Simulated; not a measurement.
# Ge23SiO48: results and run times by method

The system is a periodic cell of composition Ge23SiO48. A run at the HSE06 level (72 atoms, 1×1×1 k mesh) took 4.4 min, on 7 threads of an Arm Neoverse V2. Every run below took under five minutes.

Starting cell: 72 atoms, space group P1, edges of 9.977, 9.977 and 11.349 Å, angles of 90°, 90° and 120°, 13.59 Å³ per atom. Relaxation of the atoms and part of the cell, computed with an electronic-structure code. Further output: populations. Settings: plane waves to 420 eV with PAW; a 1×1×1 shifted k mesh; no spin polarisation. PBEsol took 40 s on 7 threads of an Arm Neoverse V2. Result: relaxed volume 13.57 Å³/atom, gap 4.68 eV.

Another cell: 72 atoms, edges of 9.972, 9.961 and 11.357 Å, angles of 90°, 90° and 120°, 13.57 Å³ per atom. Single point with forces, populations and analysis of states, computed with an electronic-structure code. Settings: plane waves to 420 eV with PAW; a 1×1×1 k mesh; no spin polarisation. HSE06 took 4.4 min on 7 threads of an Arm Neoverse V2. Result: gap 5.36 eV, largest force 0.458 eV/Å.

The HSE06 run was launched with `dft run in.yaml --threads 7 --pin off --max-ram 13300MiB --runs-dir r --events-out ev --progress --plain`.

Times are wall-clock times, each measured once on a host shared with other jobs, which makes it rough. The times of the program are those of a development build of December 2026. Gaps are read on the k mesh, which can miss the band edges. The 1×1×1 mesh is coarse, and a denser one would cost more. The results hold for the settings shown, and need not be converged.
